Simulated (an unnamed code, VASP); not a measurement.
# AuSi53: results and run times by method

The system is a supercell of composition AuSi53. A run at the HSE06 level (54 atoms, 1×1×1 shifted k mesh) needed 28 s in the unnamed code, on one NVIDIA H100 GPU and 4 threads of an AMD EPYC 7R13 (Zen 3), building on an earlier run.

Cell: 54 atoms, edges of 11.603 Å, angles of 60°, 20.46 Å³ per atom. Single points with forces, run with the unnamed code. Settings: spin-polarised; total moment held. Each run used one NVIDIA H100 GPU and 4 threads of an AMD EPYC 7R13 (Zen 3).

| Method | Basis | k mesh | Gap (eV) | Largest force (eV/Å) | Net moment (μB) | Wall time | Notes |
| --- | --- | --- | --- | --- | --- | --- | --- |
| r²SCAN | PAW (an earlier set), 500 eV | 2×2×2 shifted | none | 0.085 | 1.00 | 8.9 s |  |
| HSE06 | PAW (an earlier set), 420 eV | 1×1×1 shifted | – | 0.750 | – | 28 s | started from an earlier run; also populations, field gradients and analysis of states |

No ratio is drawn from the two times, since the runs differ in settings. At one k point in this cell, the results of HSE06 may be off.

Another structure of this composition: 54 atoms, edges of 11.513 Å, angles of 60°, 19.98 Å³ per atom. Single point with forces, stress and populations, computed with VASP 6.6.1. Settings: plane waves to 400 eV with PAW (Au, Si); a 1×1×1 k mesh; spin-polarised. PBE result: pressure 4.0 GPa, largest force 0.028 eV/Å, net moment 2.97 μB.

Each time is the wall time of a single run on a shared host, where other jobs can slow it. Other jobs may have used the GPU too. The unnamed code was a development build of December 2026, and later builds may differ in speed. With spin, its times can include a search for a lower state. Results belong to these settings; their convergence is not shown here.
